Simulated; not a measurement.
# What PBE and CCSD(T) cost for C2H4AlNSe

C2H4AlNSe has 9 atoms, and is taken here as neutral and with spin multiplicity 1. A run at the CCSD(T)/def2-TZVPP level (239 basis functions) finished in 2.3 min, on 4 threads of an Arm Neoverse V2. Every run below took under five minutes.

Neighbour distances include: C–Se 1.75 Å, Al–N 1.77 Å, Al–C 1.97 to 2.42 Å, C–N 1.47 Å. Single points, run with an electronic-structure code. Each one ran with 4 threads of an Arm Neoverse V2.

| Method | Basis | Energy (hartree) | Correlation energy (hartree) | HOMO–LUMO gap (eV) | Dipole (D) | Wall time | Notes |
| --- | --- | --- | --- | --- | --- | --- | --- |
| PBE-D4 | def2-TZVPP (239 functions) | −2776.72752 | – | 1.17 | 2.72 | 2.7 s | also forces |
| r²SCAN-D4 | def2-TZVPP (239 functions) | −2777.26787 | – | 1.39 | 2.93 | 6.0 s | also forces |
| B3LYP-D4 | def2-TZVPP (239 functions) | −2777.45494 | – | 2.68 | 2.82 | 4.5 s | also forces |
| PBE0-D4 | def2-TZVPP (239 functions) | −2776.83083 | – | 3.05 | – | 2.9 s |  |
| ωB97X-V | def2-TZVPP (239 functions) | −2777.07691 | – | 7.36 | – | 8.0 s |  |
| B2PLYP | def2-TZVPP (239 functions) | −2776.77627 | – | – | – | 6.0 s | 17 frozen orbitals |
| MP2 | def2-QZVPP (450 functions) | −2775.57154 | −1.21471 | – | – | 27 s | 17 frozen orbitals |
| CCSD(T) | def2-TZVPP (239 functions) | −2775.23438 | −0.93804 | – | – | 2.3 min | 17 frozen orbitals |

On like hardware and at like settings, r²SCAN-D4/def2-TZVPP took about 2.2 times as long as PBE-D4/def2-TZVPP, and B3LYP-D4/def2-TZVPP about 1.6 times. No ratio to PBE-D4/def2-TZVPP is drawn for the other higher levels, since the runs differ in settings.

The CCSD(T)/def2-TZVPP run was launched with `dft run in.yaml --threads 4 --pin off --events-out ev --progress --plain --max-ram 10444MiB`.

Times are wall-clock times, each measured once on a host shared with other jobs, which makes it rough. The times of the program are those of a development build of December 2026. Unless noted, its times include a search for a lower state from other starts. Results belong to these settings; their convergence is not shown here.
